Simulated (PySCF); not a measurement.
# The cost of calculations on C5H5FO2

C5H5FO2 (SMILES C=C(F)C=CC(=O)O) has 13 atoms, and is taken here as neutral and with spin multiplicity 1. An NMR calculation at the B3LYP/pcSseg-1 level (161 basis functions) needed 15 s in PySCF, on 1 thread of an Intel Xeon Platinum 8559C (Emerald Rapids). Every run below took under a minute.

Neighbour distances include: C–F 1.35 Å, C–O 1.20 to 1.34 Å, C–C 1.33 to 1.49 Å, O–H 0.97 Å. NMR calculations with field gradients, run with PySCF 2.14.0 (with in-house routines). Settings: pcSseg-1 (161 functions); density fitting. Hardware for each run: 1 thread of an Intel Xeon Platinum 8559C (Emerald Rapids).

| Method | Mean C shielding (ppm) | Mean H shielding (ppm) | HOMO–LUMO gap (eV) | Wall time |
| --- | --- | --- | --- | --- |
| B3LYP | 38.0 | 26.14 | 5.15 | 15 s |
| PBE0 | 43.6 | 25.92 | 5.56 | 20 s |

No ratio is drawn from the two times, since the runs differ in settings.

Each time is the wall time of a single run on a host shared with other jobs, which makes it rough. Results belong to these settings; their convergence is not shown here.
